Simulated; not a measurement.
# What HF and r²SCAN cost for GeSi2H3OF

GeSi2H3OF has 8 atoms, and is taken here as neutral and with spin multiplicity 1. A run at the r²SCAN-D4/def2-SVP level (111 basis functions) needed 2.4 s, on 2 threads of an Arm Neoverse V1. Every run below took under ten seconds.

Neighbour distances include: Ge–F 1.90 Å, Ge–O 1.70 Å, Si–Si 2.28 Å, Si–O 1.69 Å. Single points, run with an electronic-structure code. Hardware for each run: 2 threads of an Arm Neoverse V1.
- r²SCAN-D4 (def2-SVP, 111 functions; no search from other starts): 2.4 s; energy −2832.15659 hartree
- HF (STO-3G, 49 functions): 0.32 s; energy −2796.52469 hartree

No ratio is drawn from the two times, since the runs differ in settings.

The r²SCAN-D4/def2-SVP run was launched with `dft run input.yaml --threads 2 --pin off --max-ram 4350MiB --events-out events.jsonl --progress --plain --runs-dir runs`.

Times are wall-clock times, each measured once on a host shared with other jobs, which makes it rough. The program was a development build of December 2026, and later builds may differ in speed. Unless noted, its times include a search for a lower state from other starts. The results hold for the settings shown, and need not be converged.
